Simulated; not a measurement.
# Timings for C4H6O3: BLYP, CCSD(T) and more

C4H6O3 (SMILES COC(=O)CC=O) has 13 atoms, and is taken here as neutral and with spin multiplicity 1. A run at the CCSD(T)/def2-TZVPP level (301 basis functions) took 31 min, on 4 threads of an Arm Neoverse V1.

Neighbour distances: C–O 1.20 to 1.43 Å, C–C 1.50 to 1.51 Å, C–H 1.09 to 1.11 Å. Single points, run with an electronic-structure code. Hardware for each run: 4 threads of an Arm Neoverse V1.

| Method | Basis | Energy (hartree) | Correlation energy (hartree) | HOMO–LUMO gap (eV) | Dipole (D) | Wall time | Notes |
| --- | --- | --- | --- | --- | --- | --- | --- |
| BLYP-D4 | def2-TZVPP (301 functions) | −381.78402 | – | 3.91 | – | 3.2 s |  |
| revPBE-D4 | def2-TZVPP (301 functions) | −381.77840 | – | 3.91 | – | 3.1 s |  |
| B97M-V | def2-TZVPP (301 functions) | −381.79670 | – | 4.70 | – | 15 s |  |
| r²SCAN-D4 | def2-TZVPP (301 functions) | −381.66136 | – | 4.43 | 3.01 | 7.5 s | also forces |
| BHLYP-D4 | def2-TZVPP (301 functions) | −381.65954 | – | 9.48 | – | 5.5 s |  |
| HSE06-D4 | def2-TZVPP (301 functions) | −381.42096 | – | 5.86 | – | 5.5 s |  |
| PBE0-D4 | def2-TZVPP (301 functions) | −381.44029 | – | 6.66 | – | 4.9 s |  |
| B2PLYP | def2-TZVPP (301 functions) | −381.57855 | – | – | – | 10 s | 7 frozen orbitals |
| MP2 | def2-QZVPP (579 functions) | −381.16434 | −1.43522 | – | – | 45 s | 7 frozen orbitals |
| RPA@PBE | def2-TZVPP (301 functions) | −381.72591 | −2.09861 | – | – | 11 s | 7 frozen orbitals |
| CCSD(T) | def2-TZVPP (301 functions) | −381.13550 | −1.42356 | – | – | 31 min | 7 frozen orbitals |

At the same numerical settings on the same kind of machine, B2PLYP/def2-TZVPP took about 3.2 times as long as BLYP-D4/def2-TZVPP, RPA@PBE/def2-TZVPP about 3.3 times and CCSD(T)/def2-TZVPP about 590 times. No ratio to BLYP-D4/def2-TZVPP is drawn for r²SCAN-D4/def2-TZVPP or MP2/def2-QZVPP, since the runs differ in settings.

The CCSD(T)/def2-TZVPP run was launched with `dft run in.yaml --threads 4 --pin off --events-out ev --progress --plain --max-ram 11315MiB`.

Times are wall-clock times, each measured once on a shared host, where other jobs can slow it. The program was a development build of December 2026, and later builds may differ in speed. Unless noted, its times include a search for a lower state from other starts. Results belong to these settings; their convergence is not shown here.
